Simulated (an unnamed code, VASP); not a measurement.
# The cost of calculations on Ba2TlH7O7

The system is a periodic cell of composition Ba2TlH7O7. A run at the r²SCAN level (34 atoms, 4×4×2 k mesh) took 2.2 min in the unnamed code, on 1 thread of an Arm Neoverse V2.

Cell: 34 atoms, space group C2/c, edges of 6.873, 6.873 and 10.660 Å, angles of 97.6°, 97.6° and 57.6°, 12.36 Å³ per atom. Single points with forces, stress, populations and field gradients, run with the unnamed code. Settings: a 4×4×2 k mesh; no spin polarisation. Each run used 1 thread of an Arm Neoverse V2.

| Method | Basis | Gap (eV) | Pressure (GPa) | Largest force (eV/Å) | Wall time |
| --- | --- | --- | --- | --- | --- |
| PBE | PAW, 420 eV | 2.50 | −0.2 | 0.225 | 67 s |
| r²SCAN | PAW, 500 eV | 2.90 | −3.0 | 0.640 | 2.2 min |

No cost ratio is given, since the runs differ in settings.

The cell is the same as above. Single point with forces, stress and field gradients, computed with VASP 6.6.1. Settings: plane waves to 580 eV with PAW (Ba_sv, H, O, Tl_d); a 4×4×2 k mesh; no spin polarisation. r²SCAN result: gap 2.86 eV, pressure −2.4 GPa, largest force 0.517 eV/Å.

The forces show that the atoms are well away from equilibrium.

The r²SCAN (unnamed code) run was launched with `dft run input.yaml --threads 1 --pin off --max-ram 2560MiB --backend cpu --events-out ev --progress --plain --runs-dir out`.

Times are wall-clock times, each measured once on a host shared with other jobs, which makes it rough. The unnamed code was a development build of December 2026, and later builds may differ in speed. Gaps are read on the k mesh, which can miss the band edges. Results belong to these settings; their convergence is not shown here.
